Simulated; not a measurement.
# How long does CCSD(T) take for C5H5GeNS?

C5H5GeNS (SMILES C#Cc1cs[c]([GeH3])n1) has 13 atoms, and is taken here as neutral and with spin multiplicity 1. A run at the CCSD(T)/def2-SVP level (159 basis functions) took 84 s, on 2 threads of an Arm Neoverse V2. Every run below took under five minutes.

Neighbour distances include: Ge–C 1.95 Å, C–S 1.71 to 1.75 Å, C–N 1.30 to 1.37 Å, C–C 1.21 to 1.43 Å. Single points, run with an electronic-structure code. Each one ran with 2 threads of an Arm Neoverse V2.

| Method | Basis | Energy (hartree) | Correlation energy (hartree) | Wall time | Notes |
| --- | --- | --- | --- | --- | --- |
| MP2 | def2-TZVPP (346 functions) | −2721.00788 | −1.40163 | 20 s | 20 frozen orbitals |
| CCSD(T) | def2-SVP (159 functions) | −2720.17541 | −1.25087 | 84 s | 20 frozen orbitals |

No cost ratio is given, since the runs differ in settings.

Another geometry was used too. Neighbour distances include: Ge–C 1.93 Å, C–S 1.71 to 1.75 Å, C–N 1.28 to 1.36 Å, C–C 1.20 to 1.41 Å. Single point, run with an electronic-structure code. Settings: def2-SVP (159 functions); no search from other starts. r²SCAN-D4 took 3.9 s on 2 threads of an Arm Neoverse V2. Result: energy −2722.65428 hartree, HOMO–LUMO gap 4.10 eV.

The CCSD(T)/def2-SVP run was launched with `dft run input.yaml --threads 2 --pin off --max-ram 5220MiB --events-out events.jsonl --progress --plain --runs-dir runs`.

Each time is the wall time of a single run on a host shared with other jobs, which makes it rough. The times of the program are those of a development build of December 2026. Unless noted, its times include a search for a lower state from other starts. The results hold for the settings shown, and need not be converged.
